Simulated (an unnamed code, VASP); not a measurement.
SiN2 at 2 levels of theory: results, times and hardware

The system is a periodic cell of composition SiN2. A relaxation of cell and atoms at the r²SCAN level (6 atoms, 10×10×10 k mesh) finished in 9.2 min in the unnamed code, on 1 thread of a virtual AMD Turin (Zen 5).

Starting cell: 6 atoms, edges of 5.518 Å, angles of 120.2°, 120.2° and 89.7°, 19.74 Å³ per atom. Relaxation of cell and atoms, run with the unnamed code. Further output: populations. Settings: plane waves to 500 eV with PAW; a 10×10×10 k mesh; spin-polarised. r²SCAN took 9.2 min on 1 thread of a virtual AMD Turin (Zen 5). Result: relaxed volume 19.33 Å³/atom, no gap, net moment 2.14 μB.

Starting cell: 6 atoms, space group I-42d, edges of 5.249 Å, angles of 121.2°, 121.2° and 87.9°, 16.72 Å³ per atom. Relaxation of cell and atoms, run with VASP 6.6.1. Settings: plane waves to 600 eV with PAW (N, Si); a 10×10×10 k mesh; no spin polarisation; PBE. Result: relaxed volume 17.64 Å³/atom, no gap.

The r²SCAN run was launched with:
    dft run input.yaml --threads 1 --pin off --max-ram 2560MiB --backend cpu --events-out ev --progress --plain --runs-dir out

Times are wall-clock times, each measured once on a shared host, where other jobs can slow it. The unnamed code was a development build of December 2026, and later builds may differ in speed. With spin, its times can include a search for a lower state. Some runs may not have reached the lowest state. Results belong to these settings; their convergence is not shown here.
